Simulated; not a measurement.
# KGeSiH3: results and run times by method

KGeSiH3 (SMILES [SiH2]=[GeH][K]) has 6 atoms, and is taken here as neutral and with spin multiplicity 3, which need not be its ground state. A run at the r²SCAN-D4/def2-SVP level (89 basis functions) took 12 s, on 2 threads of an Intel Xeon at 2.5 GHz (Skylake/Cascade Lake).

Neighbour distances: K–Ge 3.87 Å, Ge–Si 2.31 Å, Ge–H 1.66 Å, Si–H 1.48 Å. Single points, computed with an electronic-structure code. Settings: unrestricted. Each run used 2 threads of an Intel Xeon at 2.5 GHz (Skylake/Cascade Lake).
- r²SCAN-D4 (def2-SVP, 89 functions; no search from other starts): 12 s; energy −2967.65377 hartree
- HF (STO-3G, 43 functions): 10 s; energy −2932.06791 hartree

No ratio is drawn from the two times, since the runs differ in settings. ⟨S²⟩ of the unrestricted determinant reaches 2.20, against 2.00 for a pure spin state. A busy host probably lengthened the run of HF/STO-3G.

The r²SCAN-D4/def2-SVP run was launched with `dft run input.yaml --threads 2 --pin off --max-ram 4350MiB --events-out events.jsonl --progress --plain --runs-dir runs`.

Each time is the wall time of a single run on a host shared with other jobs, which makes it rough. The times of the program are those of a development build of December 2026. Unless noted, its times include a search for a lower state from other starts. The results hold for the settings shown, and need not be converged.
